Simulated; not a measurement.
# Timings for C6H10F4O4S: PBE, MP2 and more

C6H10F4O4S (SMILES COCCOS(=O)(=O)CC(F)(F)C(F)F) has 25 atoms, and is taken here as neutral and with spin multiplicity 1. A run at the MP2/def2-SVP level (264 basis functions) took 32 s, on 4 threads of an Intel Xeon at 2.5 GHz, building on an earlier run. Every run below took under five minutes.

Neighbour distances include: S–O 1.46 to 1.67 Å, C–S 1.82 Å, C–F 1.35 to 1.37 Å, C–O 1.42 to 1.44 Å. Single points, computed with an electronic-structure code. Settings: no search from other starts. Each one ran with 4 threads of an Intel Xeon at 2.5 GHz.

| Method | Basis | Energy (hartree) | Correlation energy (hartree) | HOMO–LUMO gap (eV) | Dipole (D) | Wall time | Notes |
| --- | --- | --- | --- | --- | --- | --- | --- |
| PBE-D4 | def2-TZVP (531 functions) | −1332.36728 | – | 5.63 | 3.85 | 45 s | started from an earlier run; also forces |
| r²SCAN-D4 | def2-TZVP (531 functions) | −1333.03801 | – | 6.22 | – | 52 s | started from an earlier run |
| HF | STO-3G (89 functions) | −1310.58428 | – | 16.65 | – | 3.8 s |  |
| PBE0-D4 | def2-TZVP (531 functions) | −1332.39747 | – | 8.33 | 4.06 | 2.1 min | started from an earlier run; also forces |
| MP2 | def2-SVP (264 functions) | −1329.22212 | −2.45315 | – | – | 32 s | 19 frozen orbitals; started from an earlier run |

No ratio to PBE-D4/def2-TZVP is drawn for r²SCAN-D4/def2-TZVP, PBE0-D4/def2-TZVP or MP2/def2-SVP, because of different settings or a start from an earlier run.

The MP2/def2-SVP run was launched with `dft run in.yaml --threads 4 --pin off --events-out ev --progress --plain --max-ram 6963MiB`.

Times are wall-clock times, each measured once on a shared host, where other jobs can slow it. The program was a development build of December 2026, and later builds may differ in speed. Results belong to these settings; their convergence is not shown here.
